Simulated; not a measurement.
# C4H6BClO2 at 3 levels of theory: results, times and hardware

C4H6BClO2 (SMILES ClCC1=COBOC1) has 14 atoms, and is taken here as neutral and with spin multiplicity 1. A run at the CCSD(T)/def2-SVP level (146 basis functions) finished in 34 s, on 4 threads of an Arm Neoverse V2. Every run below took under a minute.

Neighbour distances include: C–Cl 1.83 Å, C–O 1.37 to 1.43 Å, B–O 1.36 to 1.39 Å, C–C 1.35 to 1.51 Å. Single points, computed with an electronic-structure code. Hardware for each run: 4 threads of an Arm Neoverse V2.
- MP2 (def2-TZVPP, 343 functions; 12 frozen orbitals): 9.9 s; energy −790.47984 hartree, correlation energy −1.39235 hartree
- CCSD(T) (def2-SVP, 146 functions; 12 frozen orbitals): 34 s; energy −789.75383 hartree, correlation energy −1.20405 hartree

No ratio is drawn from the two times, since the runs differ in settings.

Another geometry was used too. Neighbour distances include: C–Cl 1.80 Å, C–O 1.36 to 1.42 Å, B–O 1.34 to 1.37 Å, C–C 1.33 to 1.51 Å. Single point, computed with an electronic-structure code. Settings: def2-SVP (146 functions); no search from other starts. r²SCAN-D4 took 2.0 s on 4 threads of an Arm Neoverse V2. Result: energy −790.99822 hartree.

The CCSD(T)/def2-SVP run was launched with `dft run input.yaml --threads 4 --pin off --max-ram 7830MiB --events-out events.jsonl --progress --plain --runs-dir runs`.

Times are wall-clock times, each measured once on a host shared with other jobs, which makes it rough. The program was a development build of December 2026, and later builds may differ in speed. Unless noted, its times include a search for a lower state from other starts. Results belong to these settings; their convergence is not shown here.
